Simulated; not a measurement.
# The cost of calculations on CH5BN2

CH5BN2 (SMILES B=C(N)N) has 9 atoms, and is taken here as neutral and with spin multiplicity 1. A geometry optimisation at the B3LYP/def2-SVP level (81 basis functions) needed 72 s, on 1 thread of an Arm Neoverse V2. Every run below took under five minutes.

Neighbour distances at the start: C–N 1.42 Å, B–C 1.41 Å, N–H 1.01 Å, B–H 1.15 Å. Geometry optimisations, computed with an electronic-structure code.
- B3LYP (def2-SVP, 81 functions): 72 s on 1 thread of an Arm Neoverse V2; energy −175.26780 hartree, dipole 1.83 D
- PBE0-D4 (cc-pVDZ, 81 functions): 1.9 min on 1 thread of an Intel Xeon at 2.7 GHz; energy −175.19602 hartree, dipole 1.85 D

No ratio is drawn from the two times, since the runs differ in hardware and settings.

The B3LYP/def2-SVP run was launched with `dft run input.yaml --threads 1 --pin off --max-ram 2048MiB --backend cpu --events-out ev --progress --plain --runs-dir out`.

Each time is the wall time of a single run on a host shared with other jobs, which makes it rough. The program was a development build of December 2026, and later builds may differ in speed. Unless noted, its times include a search for a lower state from other starts. The results hold for the settings shown, and need not be converged.
